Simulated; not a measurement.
# How long does r²SCAN take for BSnSiH7?

BSnSiH7 (SMILES [SiH2+][BH2-][SnH3]) has 10 atoms, and is taken here as neutral and with spin multiplicity 1. A run at the r²SCAN-D4/def2-SVP level (93 basis functions) needed 0.83 s, on 2 threads of an Intel Xeon 6975P-C (Granite Rapids). Every run below took under ten seconds.

Neighbour distances include: B–Sn 2.32 Å, B–Si 1.92 Å, Sn–H 1.70 to 1.71 Å, Si–H 1.47 to 1.48 Å. Single points, computed with an electronic-structure code. Hardware for each run: 2 threads of an Intel Xeon 6975P-C (Granite Rapids).
- r²SCAN-D4 (def2-SVP, 93 functions; no search from other starts; core potential): 0.83 s; energy −532.67707 hartree, HOMO–LUMO gap 3.13 eV
- HF (STO-3G, 48 functions): 0.28 s; energy −6277.28784 hartree

No cost ratio is given, since the runs differ in settings.

The r²SCAN-D4/def2-SVP run was launched with `dft run input.yaml --threads 2 --pin off --max-ram 4350MiB --events-out events.jsonl --progress --plain --runs-dir runs`.

Each time is the wall time of a single run on a shared host, where other jobs can slow it. The times of the program are those of a development build of December 2026. Unless noted, its times include a search for a lower state from other starts. Results belong to these settings; their convergence is not shown here.
